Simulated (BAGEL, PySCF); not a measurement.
# Timings for C2H4NO: HF and ωB97X

C2H4NO has 8 atoms, and is taken here as neutral and with spin multiplicity 2. A run at the ωB97X-D3(BJ)/ma-def2-TZVP level (164 basis functions) finished in 9.2 s in PySCF, on 1 thread of an Arm Neoverse V1.

Neighbour distances: C–O 1.24 Å, C–N 1.42 to 1.44 Å, N–H 1.01 Å, C–H 1.10 to 1.11 Å. Single point, run with PySCF 2.14.0 (with in-house routines). Settings: ma-def2-TZVP (164 functions); unrestricted; density fitting. ωB97X-D3(BJ) took 9.2 s on 1 thread of an Arm Neoverse V1. Result: energy −208.67616 hartree, dipole 3.36 D.

Another geometry was used too. Neighbour distances: C–O 1.20 Å, C–N 1.31 to 1.47 Å, N–H 1.01 Å, C–H 1.09 Å. Single point, run with BAGEL 1.2.2. Settings: 6-311+G** (112 functions); unrestricted; density fitting with qzvpp-jkfit. HF took 3.3 s on 1 thread of an AMD EPYC 7B13 (Zen 3). Result: energy −207.39601 hartree, dipole 4.63 D.

Each time is the wall time of a single run on a host shared with other jobs, which makes it rough. Results belong to these settings; their convergence is not shown here.
